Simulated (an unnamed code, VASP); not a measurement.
# Sn8Ge12: results and run times by method

The system is an interface cell of composition Sn8Ge12. A run at the HSE06 level (20 atoms, 4×4×1 k mesh) took 35 s in the unnamed code, on one NVIDIA H100 GPU and 4 threads of an AMD EPYC 7R13 (Zen 3).

Cell: 20 atoms, edges of 4.013, 4.013 and 32.688 Å, angles of 90°. Single point with forces, populations, fields on a grid and analysis of states, computed with the unnamed code. Settings: plane waves to 420 eV with PAW; a 4×4×1 k mesh; no spin polarisation. HSE06 took 35 s on one NVIDIA H100 GPU and 4 threads of an AMD EPYC 7R13 (Zen 3). Result: no gap, largest force 0.375 eV/Å.

The cell is the same as above. Single point with forces and stress, computed with VASP 6.6.1. Settings: plane waves to 410 eV with PAW (Ge_d, Sn_d); a 6×6×1 k mesh; no spin polarisation; PBEsol. Result: no gap, largest force 0.028 eV/Å.

The HSE06 run was launched with `dft run in.yaml --threads 4 --pin off --max-ram 42750MiB --runs-dir r --events-out ev --progress --plain --backend cuda --devices 0, --max-vram 37GiB`.

Each time is the wall time of a single run on a shared host, where other jobs can slow it. Other jobs may have used the GPU too. The times of the unnamed code are those of a development build of December 2026. The results hold for the settings shown, and need not be converged.
